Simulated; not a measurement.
# Timings for CH7Si2: PBE, CCSD(T) and more

CH7Si2 has 10 atoms, and is taken here with a charge of +1 and with spin multiplicity 1. A run at the CCSD(T)/def2-TZVPP level (213 basis functions) finished in 51 s, on 2 threads of an Arm Neoverse V2. Every run below took under a minute.

Neighbour distances: Si–Si 2.42 Å, Si–H 1.48 to 1.49 Å, C–H 1.09 to 1.11 Å. No bond of normal length joins CH4 and Si2H3, which come within 2.08 Å. Single points, run with an electronic-structure code. Settings: def2-TZVPP (213 functions). Hardware for each run: 2 threads of an Arm Neoverse V2.
- PBE-D4: 2.3 s; energy −620.60995 hartree
- r²SCAN-D4: 4.7 s; energy −620.88003 hartree
- B3LYP-D4: 2.8 s; energy −621.02961 hartree
- PBE0-D4: 3.1 s; energy −620.67274 hartree, HOMO–LUMO gap 3.34 eV
- ωB97M-V: 9.5 s; energy −620.88714 hartree
- CCSD(T) (11 frozen orbitals): 51 s; energy −619.97945 hartree, correlation energy −0.48025 hartree

On like hardware and at like settings, r²SCAN-D4 took about 2.0 times as long as PBE-D4, ωB97M-V about 4.1 times and CCSD(T) about 22 times.

The CCSD(T) run was launched with `dft run in.yaml --threads 2 --pin off --events-out ev --progress --plain --max-ram 4352MiB`.

Times are wall-clock times, each measured once on a shared host, where other jobs can slow it. The program was a development build of December 2026, and later builds may differ in speed. Unless noted, its times include a search for a lower state from other starts. Results belong to these settings; their convergence is not shown here.
